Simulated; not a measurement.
# What PBE and CCSD(T) cost for B3P2

B3P2 has 5 atoms, and is taken here with a charge of +1 and with spin multiplicity 3, which need not be its ground state. A run at the CCSD(T)/def2-TZVPP level (177 basis functions) took 17 s, on 4 threads of an AMD EPYC 9R45 (Zen 5), building on an earlier run.

Neighbour distances: P–P 2.24 Å, B–P 1.82 to 2.06 Å, B–B 1.55 to 1.82 Å. Single points, computed with an electronic-structure code. Settings: unrestricted; no search from other starts. Each run used 4 threads of an AMD EPYC 9R45 (Zen 5).

| Method | Basis | Energy (hartree) | Correlation energy (hartree) | Wall time | Notes |
| --- | --- | --- | --- | --- | --- |
| PBE-D4 | def2-TZVP (167 functions) | −756.42089 | – | 0.75 s | started from an earlier run |
| B97M-V | def2-TZVP (167 functions) | −756.70997 | – | 2.0 s | started from an earlier run |
| r²SCAN-D4 | def2-TZVP (167 functions) | −756.74212 | – | 1.4 s | started from an earlier run |
| HF | 6-31G (53 functions) | −754.92207 | – | 0.20 s |  |
| B3LYP-D4 | 6-31G (53 functions) | −756.70319 | – | 0.35 s |  |
| PBE0-D4 | def2-TZVP (167 functions) | −756.47684 | – | 1.0 s | started from an earlier run |
| PBE-QIDH | def2-TZVP (167 functions) | −756.26463 | – | 1.8 s | 13 frozen orbitals; started from an earlier run |
| MP2 | def2-TZVP (167 functions) | −755.61345 | −0.48513 | 0.90 s | 13 frozen orbitals; started from an earlier run |
| CCSD(T) | def2-TZVPP (177 functions) | −755.69879 | −0.57034 | 17 s | 13 frozen orbitals; started from an earlier run |

No ratio to PBE-D4/def2-TZVP is drawn for the higher levels, because of different settings or a start from an earlier run. ⟨S²⟩ of the unrestricted determinant reaches 2.27, against 2.00 for a pure spin state. The T1 diagnostic reaches 0.046, so coupled cluster is less dependable here than usual.

The CCSD(T)/def2-TZVPP run was launched with `dft run in.yaml --threads 4 --pin off --events-out ev --progress --plain --max-ram 4787MiB`.

Each time is the wall time of a single run on a shared host, where other jobs can slow it. The times of the program are those of a development build of December 2026. Results belong to these settings; their convergence is not shown here.
